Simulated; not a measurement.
# What PBE and CCSD(T) cost for C2H5AlFN

C2H5AlFN (SMILES N[CH]1[CH2][Al]1[F]) has 10 atoms, and is taken here as neutral and with spin multiplicity 1. A run at the CCSD(T)/def2-TZVPP level (236 basis functions) took 93 s, on 4 threads of an Arm Neoverse V2. Every run below took under five minutes.

Neighbour distances include: Al–F 1.65 Å, Al–C 1.89 to 1.93 Å, C–N 1.43 Å, C–C 1.60 Å. Single points, run with an electronic-structure code. Each one ran with 4 threads of an Arm Neoverse V2.

| Method | Basis | Energy (hartree) | Correlation energy (hartree) | HOMO–LUMO gap (eV) | Dipole (D) | Wall time | Notes |
| --- | --- | --- | --- | --- | --- | --- | --- |
| PBE-D4 | def2-TZVPP (236 functions) | −475.95953 | – | 2.81 | 1.74 | 2.0 s | also forces |
| r²SCAN-D4 | def2-TZVPP (236 functions) | −476.20929 | – | 3.26 | 1.59 | 3.8 s | also forces |
| B3LYP-D4 | def2-TZVPP (236 functions) | −476.39059 | – | 4.26 | 1.57 | 3.3 s | also forces |
| PBE0-D4 | def2-TZVPP (236 functions) | −475.98952 | – | 4.69 | – | 2.1 s |  |
| ωB97X-V | def2-TZVPP (236 functions) | −476.23596 | – | 8.86 | – | 6.0 s |  |
| B2PLYP | def2-TZVPP (236 functions) | −476.06940 | – | – | – | 4.1 s | 9 frozen orbitals |
| MP2 | def2-QZVPP (448 functions) | −475.51159 | −0.94756 | – | – | 16 s | 9 frozen orbitals |
| CCSD(T) | def2-TZVPP (236 functions) | −475.48720 | −0.94152 | – | – | 93 s | 9 frozen orbitals |

With matching settings and hardware, r²SCAN-D4/def2-TZVPP took about 1.9 times as long as PBE-D4/def2-TZVPP, and B3LYP-D4/def2-TZVPP about 1.7 times. No ratio to PBE-D4/def2-TZVPP is drawn for the other higher levels, since the runs differ in settings.

The CCSD(T)/def2-TZVPP run was launched with `dft run in.yaml --threads 4 --pin off --events-out ev --progress --plain --max-ram 10444MiB`.

Each time is the wall time of a single run on a shared host, where other jobs can slow it. The times of the program are those of a development build of December 2026. Unless noted, its times include a search for a lower state from other starts. The results hold for the settings shown, and need not be converged.
